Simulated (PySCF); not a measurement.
# How long does PBE0 take for C4H12F2O3Si2?

C4H12F2O3Si2 (SMILES FC(COC(F)CO[SiH3])O[SiH3]) has 23 atoms, and is taken here as neutral and with spin multiplicity 1. An NMR calculation at the PBE0/6-31G* level (186 basis functions) took 41 s in PySCF, on 1 thread of an Arm Neoverse V1.

Neighbour distances include: Si–O 1.63 to 1.64 Å, C–F 1.38 Å, C–O 1.35 to 1.41 Å, C–C 1.53 Å. NMR calculation, run with PySCF 2.14.0 (with in-house routines). Settings: 6-31G* (186 functions); density fitting. PBE0 took 41 s on 1 thread of an Arm Neoverse V1. Result: mean C shielding 108.8 ppm, mean H shielding 27.47 ppm, HOMO–LUMO gap 8.26 eV.

Another geometry was used too. Neighbour distances include: Si–O 1.62 to 1.63 Å, C–F 1.37 Å, C–O 1.37 to 1.42 Å, C–C 1.53 to 1.55 Å. NMR calculation, run with PySCF 2.14.0 (with in-house routines). Settings: 6-31G* (186 functions); density fitting. BLYP took 62 s on 1 thread of an Arm Neoverse V1. Result: mean C shielding 101.6 ppm, mean H shielding 27.42 ppm, HOMO–LUMO gap 5.82 eV.

Each time is the wall time of a single run on a shared host, where other jobs can slow it. Results belong to these settings; their convergence is not shown here.
